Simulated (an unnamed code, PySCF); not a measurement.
# What LDA and CCSD(T) cost for C5H6O

C5H6O (SMILES C#CCC(C)=O) has 12 atoms, and is taken here as neutral and with spin multiplicity 1. A run at the CCSD(T)/def2-TZVPP level (270 basis functions) needed 57 s in the unnamed code, on 4 threads of an Intel Xeon 6975P-C (Granite Rapids). Every run below took under a minute.

Neighbour distances: C–O 1.20 Å, C–C 1.20 to 1.53 Å, C–H 1.06 to 1.10 Å. Single points, computed with the unnamed code. Hardware for each run: 4 threads of an Intel Xeon 6975P-C (Granite Rapids).

| Method | Basis | Energy (hartree) | Correlation energy (hartree) | HOMO–LUMO gap (eV) | Dipole (D) | Wall time | Notes |
| --- | --- | --- | --- | --- | --- | --- | --- |
| LDA | def2-TZVPP (270 functions) | −267.04868 | – | 3.95 | – | 0.75 s |  |
| revPBE-D4 | def2-TZVPP (270 functions) | −269.34940 | – | 4.04 | – | 1.1 s |  |
| B97M-V | def2-TZVPP (270 functions) | −269.38284 | – | 4.82 | – | 3.8 s |  |
| r²SCAN-D4 | def2-TZVPP (270 functions) | −269.24333 | – | 4.56 | 2.35 | 2.4 s | also forces |
| HSE06-D4 | def2-TZVPP (270 functions) | −269.06841 | – | 5.90 | – | 1.8 s |  |
| LC-ωPBE | def2-TZVPP (270 functions) | −269.21154 | – | 11.90 | – | 1.6 s |  |
| PBE0-D4 | def2-TZVPP (270 functions) | −269.08374 | – | 6.70 | – | 1.6 s |  |
| B2PLYP | def2-TZVPP (270 functions) | −269.17671 | – | – | – | 3.5 s | 6 frozen orbitals |
| MP2 | def2-QZVPP (522 functions) | −268.84135 | −1.09375 | – | – | 16 s | 6 frozen orbitals |
| RPA@PBE | def2-TZVPP (270 functions) | −269.31208 | −1.63611 | – | – | 3.4 s | 6 frozen orbitals |
| CCSD(T) | def2-TZVPP (270 functions) | −268.84016 | −1.10433 | – | – | 57 s | 6 frozen orbitals |

At the same numerical settings on the same kind of machine, B2PLYP/def2-TZVPP took about 3.1 times as long as revPBE-D4/def2-TZVPP, RPA@PBE/def2-TZVPP about 3.0 times and CCSD(T)/def2-TZVPP about 49 times. No ratio to revPBE-D4/def2-TZVPP is drawn for r²SCAN-D4/def2-TZVPP or MP2/def2-QZVPP, since the runs differ in settings.

Another geometry was used too. Neighbour distances: C–O 1.20 Å, C–C 1.20 to 1.53 Å, C–H 1.05 to 1.10 Å. NMR calculations, computed with PySCF 2.14.0 (with in-house routines). Settings: density fitting. Hardware for each run: 1 thread of an Arm Neoverse V2.

| Method | Basis | Mean C shielding (ppm) | Mean H shielding (ppm) | HOMO–LUMO gap (eV) | Notes |
| --- | --- | --- | --- | --- | --- |
| revPBE | pcSseg-1 (132 functions) | 97.6 | 29.15 | 4.02 | also field gradients and a triplet excitation |
| PBE0 | pcSseg-0 (66 functions) | 103.2 | 30.45 | 6.65 |  |

The CCSD(T)/def2-TZVPP run was launched with `dft run in.yaml --threads 4 --pin off --events-out ev --progress --plain --max-ram 10444MiB`.

Each time is the wall time of a single run on a host shared with other jobs, which makes it rough. The times of the unnamed code are those of a development build of December 2026. Unless noted, its times include a search for a lower state from other starts. The results hold for the settings shown, and need not be converged.
